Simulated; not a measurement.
What r²SCAN and CCSD(T) cost for ZnSiHOClF

ZnSiHOClF (SMILES O[Si+](F)[Zn][Cl]) has 6 atoms, and is taken here with a charge of +1 and with spin multiplicity 1. A run at the CCSD(T)/def2-SVP level (100 basis functions) needed 17 s, on 1 thread of an Intel Xeon 6975P-C (Granite Rapids).

Neighbour distances include: Zn–Cl 2.06 Å, Zn–Si 2.36 Å, Si–F 1.59 Å, Si–O 1.59 Å. Single points, computed with an electronic-structure code. Hardware for each run: 1 thread of an Intel Xeon 6975P-C (Granite Rapids).

Method   Basis                       Energy (hartree)  Correlation energy (hartree)  Wall time  Notes
MP2      def2-TZVPP (224 functions)  −2702.71790       −1.58580                      11 s       17 frozen orbitals
CCSD(T)  def2-SVP (100 functions)    −2701.34583       −0.95892                      17 s       17 frozen orbitals

No ratio is drawn from the two times, since the runs differ in settings.

Another geometry was used too. Neighbour distances include: Zn–Cl 2.04 Å, Zn–Si 2.53 Å, Si–F 1.57 Å, Si–O 1.56 Å. Single point, run with an electronic-structure code. Settings: def2-SVP (100 functions); no search from other starts. r²SCAN-D4 took 2.1 s on 1 thread of an Intel Xeon 6975P-C (Granite Rapids). Result: energy −2703.82608 hartree, HOMO–LUMO gap 3.56 eV.

The CCSD(T)/def2-SVP run was launched with:
    dft run input.yaml --threads 1 --pin off --max-ram 2610MiB --events-out events.jsonl --progress --plain --runs-dir runs

Each time is the wall time of a single run on a shared host, where other jobs can slow it. The program was a development build of December 2026, and later builds may differ in speed. Unless noted, its times include a search for a lower state from other starts. Results belong to these settings; their convergence is not shown here.
